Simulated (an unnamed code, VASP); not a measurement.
# The cost of calculations on Ga8SnAs7

The system is a supercell of composition Ga8SnAs7 with a charge of −1 per cell. A run at the HSE06 level (16 atoms, 2×2×2 k mesh) took 3.8 h in VASP, with 1 MPI rank on an AMD EPYC (Zen 5).

Starting cell: 16 atoms, edges of 7.924 Å, angles of 60°, 21.99 Å³ per atom. Relaxation of the atoms, computed with the unnamed code. Further output: fields on a grid. Settings: plane waves to 420 eV with PAW; a 3×3×3 k mesh; no spin polarisation; LDA. Result: no gap.

Another structure of this composition: 16 atoms, edges of 8.036 Å, angles of 60°, 22.93 Å³ per atom. Single point with forces, stress and fields on a grid, run with VASP 6.6.1. Settings: plane waves to 400 eV with PAW (As, Ga_d, Sn_d); a 2×2×2 k mesh; no spin polarisation. HSE06 (PRECFOCK = Fast) took 3.8 h with 1 MPI rank on an AMD EPYC (Zen 5). Result: largest force 1.380 eV/Å.

The forces show that the atoms are well away from equilibrium. The time of HSE06 includes a first step with PBE, which took 3.8 min.

Each step of the HSE06 run was launched with `mpirun -np 1 vasp_std > vasp.out`.

Each time is the wall time of a single run on a shared host, where other jobs can slow it. The unnamed code was a development build of December 2026. The results hold for the settings shown, and need not be converged.
